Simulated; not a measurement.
# Be2TeSe at 7 levels of theory: results, times and hardware

The system is a crystal of composition Be2TeSe. A run at the G₀W₀@PBE level (4 atoms, 4×4×2 k mesh) took 5.6 min, on 2 threads of an Arm Neoverse V1. Every run below took under ten minutes.

Cell: 4 atoms, space group P-4m2, edges of 3.835, 3.835 and 5.403 Å, angles of 90°, 19.86 Å³ per atom. Single points, computed with an electronic-structure code. Settings: no spin polarisation.

| Method | Basis | k mesh | Gap (eV) | Pressure (GPa) | Largest force (eV/Å) | Wall time | Hardware | Notes |
| --- | --- | --- | --- | --- | --- | --- | --- | --- |
| PBE | PAW, 420 eV | 6×6×6 | 1.88 | 0.4 | 0.007 | 4.6 s | 2 threads, Intel Xeon Platinum 8488C (Sapphire Rapids) | also forces, stress and bands on a path |
| r²SCAN | PAW, 500 eV | 6×6×4 | 2.29 | 0.0 | 0.004 | 4.4 s | 2 threads, Intel Xeon 6975P-C (Granite Rapids) | also forces and stress |
| HSE06 | PAW, 420 eV | 4×4×2 | 2.63 | −0.6 | 0.028 | 12 s | 4 threads, Arm Neoverse V1 | also forces and stress |
| PBE0 | PAW, 420 eV | 4×4×4 | 3.31 | −0.7 | 0.023 | 46 s | 2 threads, Intel Xeon Platinum 8488C (Sapphire Rapids) | also forces, stress and bands on a path |
| G₀W₀@HSE06 | PAW, 420 eV | 4×4×2 | 3.16 | – | – | 3.5 min | 2 threads, Arm Neoverse V1 | 298 empty bands; screening to 140 eV; contour deformation |
| G₀W₀@LDA | PAW, 420 eV | 4×4×2 | 2.77 | – | – | 1.7 min | 2 threads, Arm Neoverse V1 | 298 empty bands; screening to 140 eV; contour deformation |
| G₀W₀@PBE | PAW, 420 eV | 4×4×2 | 2.90 | – | – | 5.6 min | 2 threads, Arm Neoverse V1 | 548 empty bands; screening to 210 eV; contour deformation |

No ratio to PBE is drawn for the higher levels, since the runs differ in hardware or settings. The 3.16 eV of G₀W₀@HSE06 is a quasiparticle gap; its starting point has 2.63 eV.

Starting cell: 4 atoms, space group P-4m2, edges of 3.842, 3.842 and 5.415 Å, angles of 90°, 19.98 Å³ per atom. Relaxation of cell and atoms, run with an electronic-structure code. Settings: plane waves to 500 eV with PAW; a 6×6×4 k mesh; no spin polarisation. r²SCAN took 15 s on 2 threads of an Intel Xeon Platinum 8488C (Sapphire Rapids). Result: relaxed volume 19.86 Å³/atom, gap 2.29 eV.

The G₀W₀@PBE run was launched with `dft run input.yaml --threads 2 --pin off --max-ram 3686MiB --backend cpu --events-out ev --progress --plain --runs-dir out`.

Each time is the wall time of a single run on a host shared with other jobs, which makes it rough. The times of the program are those of a development build of December 2026. Gaps are read on the k mesh, which can miss the band edges. The results hold for the settings shown, and need not be converged.
